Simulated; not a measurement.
# The cost of calculations on C3H8Cl2Ge

C3H8Cl2Ge (SMILES CC[CH2][GeH]([Cl])[Cl]) has 14 atoms, and is taken here as neutral and with spin multiplicity 1. A run at the CCSD(T)/def2-SVP level (150 basis functions) needed 59 s, on 2 threads of an Intel Xeon Platinum 8259CL (Cascade Lake). Every run below took under five minutes.

Neighbour distances include: Ge–Cl 2.19 Å, Ge–C 1.97 Å, C–C 1.53 to 1.54 Å, Ge–H 1.54 Å. Single points, run with an electronic-structure code. Hardware for each run: 2 threads of an Intel Xeon Platinum 8259CL (Cascade Lake).

| Method | Basis | Energy (hartree) | Correlation energy (hartree) | Wall time | Notes |
| --- | --- | --- | --- | --- | --- |
| MP2 | def2-TZVPP (337 functions) | −3113.96082 | −1.15801 | 21 s | 22 frozen orbitals |
| CCSD(T) | def2-SVP (150 functions) | −3113.10729 | −1.01440 | 59 s | 22 frozen orbitals |

No cost ratio is given, since the runs differ in settings.

Another geometry was used too. Neighbour distances include: Ge–Cl 2.12 Å, Ge–C 2.01 Å, C–C 1.52 Å, Ge–H 1.53 Å. Single point, computed with an electronic-structure code. Settings: def2-SVP (150 functions); no search from other starts. r²SCAN-D4 took 4.2 s on 2 threads of an Intel Xeon Platinum 8259CL (Cascade Lake). Result: energy −3115.86186 hartree.

The CCSD(T)/def2-SVP run was launched with `dft run input.yaml --threads 2 --pin off --max-ram 4350MiB --events-out events.jsonl --progress --plain --runs-dir runs`.

Each time is the wall time of a single run on a shared host, where other jobs can slow it. The times of the program are those of a development build of December 2026. Unless noted, its times include a search for a lower state from other starts. Results belong to these settings; their convergence is not shown here.
